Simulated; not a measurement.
# How long does CCSD(T) take for InSiH5O3?

InSiH5O3 (SMILES [OH][In]([OH])[O][SiH3]) has 10 atoms, and is taken here as neutral and with spin multiplicity 1. A run at the CCSD(T)/def2-TZVPP level (255 basis functions) finished in 4.8 min, on 4 threads of an Arm Neoverse V1. Every run below took under five minutes.

Neighbour distances: In–O 1.96 to 1.97 Å, Si–O 1.63 Å, Si–H 1.49 to 1.50 Å, O–H 0.96 Å. Single points, computed with an electronic-structure code. Settings: core potential. Hardware for each run: 4 threads of an Arm Neoverse V1.

| Method | Basis | Energy (hartree) | Correlation energy (hartree) | HOMO–LUMO gap (eV) | Dipole (D) | Wall time | Notes |
| --- | --- | --- | --- | --- | --- | --- | --- |
| LDA | def2-TZVPP (255 functions) | −705.38683 | – | 3.78 | – | 1.4 s |  |
| BLYP-D4 | def2-TZVPP (255 functions) | −708.43886 | – | 3.89 | – | 2.4 s |  |
| B97M-V | def2-TZVPP (255 functions) | −708.36308 | – | 4.47 | – | 10 s |  |
| r²SCAN-D4 | def2-TZVPP (255 functions) | −708.44299 | – | 4.56 | 1.31 | 5.5 s | also forces |
| CAM-B3LYP-D4 | def2-TZVPP (255 functions) | −708.42935 | – | 8.74 | – | 4.2 s |  |
| HSE06-D4 | def2-TZVPP (255 functions) | −708.12351 | – | 5.59 | – | 4.0 s |  |
| PBE0-D4 | def2-TZVPP (255 functions) | −708.14189 | – | 6.37 | – | 3.6 s |  |
| PBE-QIDH | def2-TZVPP (255 functions) | −707.82357 | – | – | – | 7.0 s | 12 frozen orbitals |
| MP2 | def2-QZVPP (473 functions) | −707.26568 | −1.39534 | – | – | 23 s | 12 frozen orbitals |
| RPA@PBE | def2-TZVPP (255 functions) | −707.50367 | −1.74325 | – | – | 7.5 s | 12 frozen orbitals |
| CCSD(T) | def2-TZVPP (255 functions) | −707.03600 | −1.18870 | – | – | 4.8 min | 12 frozen orbitals |

With matching settings and hardware, PBE-QIDH/def2-TZVPP took about 5.0 times as long as LDA/def2-TZVPP, RPA@PBE/def2-TZVPP about 5.4 times and CCSD(T)/def2-TZVPP about 210 times. No ratio to LDA/def2-TZVPP is drawn for r²SCAN-D4/def2-TZVPP or MP2/def2-QZVPP, since the runs differ in settings.

The CCSD(T)/def2-TZVPP run was launched with `dft run in.yaml --threads 4 --pin off --events-out ev --progress --plain --max-ram 10444MiB`.

Times are wall-clock times, each measured once on a host shared with other jobs, which makes it rough. The program was a development build of December 2026, and later builds may differ in speed. Unless noted, its times include a search for a lower state from other starts. The results hold for the settings shown, and need not be converged.
